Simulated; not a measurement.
# How long does r²SCAN take for FeSn?

The system is a crystal of composition FeSn. A relaxation of cell and atoms at the r²SCAN level (6 atoms, 9×9×8 k mesh) finished in 1.9 min, on 4 threads of an Arm Neoverse V2. Every run below took under five minutes.

Starting cell: 6 atoms, space group P6/mmm, edges of 5.308, 5.308 and 4.509 Å, angles of 90°, 90° and 120°, 18.34 Å³ per atom. Relaxations of cell and atoms, computed with an electronic-structure code. Further output: populations. Settings: a 9×9×8 k mesh; spin-polarised.

| Method | Basis | Relaxed volume (Å³/atom) | Gap (eV) | Net moment (μB) | Wall time | Hardware |
| --- | --- | --- | --- | --- | --- | --- |
| PBE | PAW, 420 eV | 18.06 | none | 5.64 | 4.2 min | 1 thread, Arm Neoverse V2 |
| r²SCAN | PAW, 500 eV | 18.37 | none | 7.24 | 1.9 min | 4 threads, Arm Neoverse V2 |

No ratio is drawn from the two times, since the runs differ in hardware and settings.

The r²SCAN run was launched with `dft run input.yaml --threads 4 --pin off --max-ram 8192MiB --backend cpu --events-out ev --progress --plain --runs-dir out`.

Each time is the wall time of a single run on a shared host, where other jobs can slow it. The times of the program are those of a development build of December 2026. With spin, its times can include a search for a lower state. Some runs may not have reached the lowest state. The results hold for the settings shown, and need not be converged.
